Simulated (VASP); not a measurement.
How long does r²SCAN take for LiCu?

The system is a periodic cell of composition LiCu. A run at the r²SCAN level (2 atoms, 2×2×2 shifted k mesh) finished in 33 s in VASP, with 1 MPI rank on an Intel Xeon.

Cell: 2 atoms, edges of 4.137, 4.027 and 4.013 Å, angles of 59°, 57.1° and 59.1°, 22.73 Å³ per atom. Single points with forces and stress, computed with VASP 6.6.1. Settings: a 2×2×2 shifted k mesh; no spin polarisation.

Method  Basis                    Gap (eV)  Pressure (GPa)  Largest force (eV/Å)  Wall time  Hardware
PBE     PAW (Cu, Li_sv), 750 eV  2.02      0.2             0.331                 7.3 s      1 MPI rank, Intel Xeon 6975P-C (Granite Rapids)
r²SCAN  PAW (Cu, Li_sv), 830 eV  2.25      −0.3            0.334                 33 s       1 MPI rank, Intel Xeon

No cost ratio is given, since the runs differ in hardware and settings. The time of r²SCAN includes a first step with PBE, which took 6.7 s.

Each step of the r²SCAN run was launched with:
    mpirun -np 1 vasp_std > vasp.out

Each time is the wall time of a single run on a host shared with other jobs, which makes it rough. Gaps are read on the k mesh, which can miss the band edges. The 2×2×2 mesh is coarse, and a denser one would cost more. The results hold for the settings shown, and need not be converged.
